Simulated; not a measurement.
# C2H5NSi: results and run times by method

C2H5NSi has 9 atoms, and is taken here as neutral and with spin multiplicity 1. A run at the CCSD(T)/def2-TZVPP level (205 basis functions) needed 46 s, on 2 threads of an Intel Xeon Platinum 8488C (Sapphire Rapids).

Neighbour distances include: Si–N 2.07 Å, Si–C 1.72 Å, C–C 1.31 Å, N–H 1.01 to 1.02 Å. Single points, run with an electronic-structure code. Settings: def2-TZVPP (205 functions). Each one ran with 2 threads of an Intel Xeon Platinum 8488C (Sapphire Rapids).

| Method | Energy (hartree) | Correlation energy (hartree) | HOMO–LUMO gap (eV) | Wall time | Notes |
| --- | --- | --- | --- | --- | --- |
| PBE-D4 | −423.12717 | – | – | 1.8 s |  |
| r²SCAN-D4 | −423.33193 | – | – | 2.8 s |  |
| B3LYP-D4 | −423.47694 | – | – | 2.1 s |  |
| PBE0-D4 | −423.15809 | – | 4.51 | 2.3 s |  |
| ωB97M-V | −423.35934 | – | – | 5.5 s |  |
| CCSD(T) | −422.71144 | −0.71893 | – | 46 s | 8 frozen orbitals |

On like hardware and at like settings, r²SCAN-D4 took about 1.6 times as long as PBE-D4, ωB97M-V about 3.0 times and CCSD(T) about 25 times.

The CCSD(T) run was launched with `dft run in.yaml --threads 2 --pin off --events-out ev --progress --plain --max-ram 4352MiB`.

Times are wall-clock times, each measured once on a host shared with other jobs, which makes it rough. The program was a development build of December 2026, and later builds may differ in speed. Unless noted, its times include a search for a lower state from other starts. Results belong to these settings; their convergence is not shown here.
